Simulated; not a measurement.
Timings for C3H3N3O: r²SCAN, CCSD(T) and more

C3H3N3O (SMILES O=Cn1cncn1) has 10 atoms, and is taken here as neutral and with spin multiplicity 1. A run at the CCSD(T)/def2-SVP level (113 basis functions) finished in 15 s, on 2 threads of an Arm Neoverse V2. Every run below took under a minute.

Neighbour distances: C–O 1.19 Å, N–N 1.35 Å, C–N 1.30 to 1.40 Å, C–H 1.09 to 1.11 Å. Single points, computed with an electronic-structure code. Each one ran with 2 threads of an Arm Neoverse V2.

Method   Basis                       Energy (hartree)  Correlation energy (hartree)  Wall time  Notes
MP2      def2-TZVPP (259 functions)  −354.95805        −1.28187                      6.3 s      7 frozen orbitals
CCSD(T)  def2-SVP (113 functions)    −354.37335        −1.10730                      15 s       7 frozen orbitals

No ratio is drawn from the two times, since the runs differ in settings.

Another geometry was used too. Neighbour distances: C–O 1.19 Å, N–N 1.35 Å, C–N 1.29 to 1.39 Å, C–H 1.07 to 1.11 Å. Single point, run with an electronic-structure code. Settings: def2-SVP (113 functions); no search from other starts. r²SCAN-D4 took 1.8 s on 2 threads of an Arm Neoverse V2. Result: energy −355.12190 hartree.

The CCSD(T)/def2-SVP run was launched with:
    dft run input.yaml --threads 2 --pin off --max-ram 4350MiB --events-out events.jsonl --progress --plain --runs-dir runs

Times are wall-clock times, each measured once on a shared host, where other jobs can slow it. The program was a development build of December 2026, and later builds may differ in speed. Unless noted, its times include a search for a lower state from other starts. The results hold for the settings shown, and need not be converged.
